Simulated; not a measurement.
# Timings for AlNSO: r²SCAN, CCSD(T) and more

AlNSO (SMILES O=S=[N][Al]) has 4 atoms, and is taken here as neutral and with spin multiplicity 1. A run at the CCSD(T)/def2-TZVPP level (146 basis functions) finished in 34 s, on 1 thread of an Arm Neoverse V2. Every run below took under a minute.

Neighbour distances: S–O 1.51 Å, N–S 1.54 Å, Al–N 1.85 Å. Single points, computed with an electronic-structure code. Each run used 1 thread of an Arm Neoverse V2.
- PBE0 (def2-TZVPD, 166 functions; also forces): 6.3 s; energy −770.26195 hartree, HOMO–LUMO gap 3.63 eV, dipole 2.20 D
- CCSD(T) (def2-TZVPP, 146 functions; 12 frozen orbitals): 34 s; energy −769.51785 hartree, correlation energy −0.72495 hartree

No ratio is drawn from the two times, since the runs differ in settings.

Another geometry was used too. Neighbour distances: S–O 1.45 Å, N–S 1.53 Å, Al–N 1.77 Å. Single point, computed with an electronic-structure code. Settings: def2-SVP (64 functions); no search from other starts. r²SCAN-D4 took 1.8 s on 1 thread of an Arm Neoverse V2. Result: energy −770.13015 hartree.

The CCSD(T)/def2-TZVPP run was launched with `dft run input.yaml --threads 1 --pin off --max-ram 2610MiB --events-out events.jsonl --progress --plain --runs-dir runs`.

Times are wall-clock times, each measured once on a host shared with other jobs, which makes it rough. The times of the program are those of a development build of December 2026. Unless noted, its times include a search for a lower state from other starts. Results belong to these settings; their convergence is not shown here.
